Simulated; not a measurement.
# What LDA and CCSD(T) cost for B4P4H16

B4P4H16 has 24 atoms, and is taken here as neutral and with spin multiplicity 1. A run at the CCSD(T)/def2-TZVPP level (516 basis functions) finished in 2.4 min, on one NVIDIA H100 GPU and 2 threads of an AMD EPYC 7R13 (Zen 3), building on an earlier run. Every run below took under five minutes.

Neighbour distances: B–P 1.95 Å, P–H 1.42 Å, B–H 1.22 Å. Single points, computed with an electronic-structure code. Settings: no search from other starts. Each one ran with one NVIDIA H100 GPU and 2 threads of an AMD EPYC 7R13 (Zen 3).

| Method | Basis | Energy (hartree) | Correlation energy (hartree) | HOMO–LUMO gap (eV) | Wall time | Notes |
| --- | --- | --- | --- | --- | --- | --- |
| LDA | def2-TZVP (368 functions) | −1468.27309 | – | 5.66 | 2.4 s | started from an earlier run |
| revPBE-D4 | def2-TZVP (368 functions) | −1474.36547 | – | 5.77 | 2.5 s | started from an earlier run |
| r²SCAN-D3(BJ) | cc-pVDZ (208 functions) | −1474.32388 | – | – | 3.4 s | also forces |
| HF | def2-TZVP (368 functions) | −1471.11178 | – | 13.60 | 2.7 s | started from an earlier run |
| PBE0-D4 | def2-TZVP (368 functions) | −1473.93962 | – | 7.77 | 3.9 s | started from an earlier run |
| MP2 | def2-TZVP (368 functions) | −1472.21077 | −1.09897 | – | 5.0 s | 24 frozen orbitals; started from an earlier run |
| RPA@PBE | def2-TZVP (368 functions) | −1473.02749 | −2.02361 | – | 7.5 s | 24 frozen orbitals; started from an earlier run |
| CCSD(T) | def2-TZVPP (516 functions) | −1472.44893 | −1.33376 | – | 2.4 min | 24 frozen orbitals; started from an earlier run |

No ratio to LDA/def2-TZVP is drawn for the higher levels, because of different settings or a start from an earlier run.

The CCSD(T)/def2-TZVPP run was launched with `dft run in.yaml --threads 2 --pin off --events-out ev --progress --plain --max-ram 22528MiB --backend cuda --devices 0, --max-vram 18GiB`.

Each time is the wall time of a single run on a host shared with other jobs, which makes it rough. Other jobs may have used the GPU too. The times of the program are those of a development build of December 2026. The results hold for the settings shown, and need not be converged.
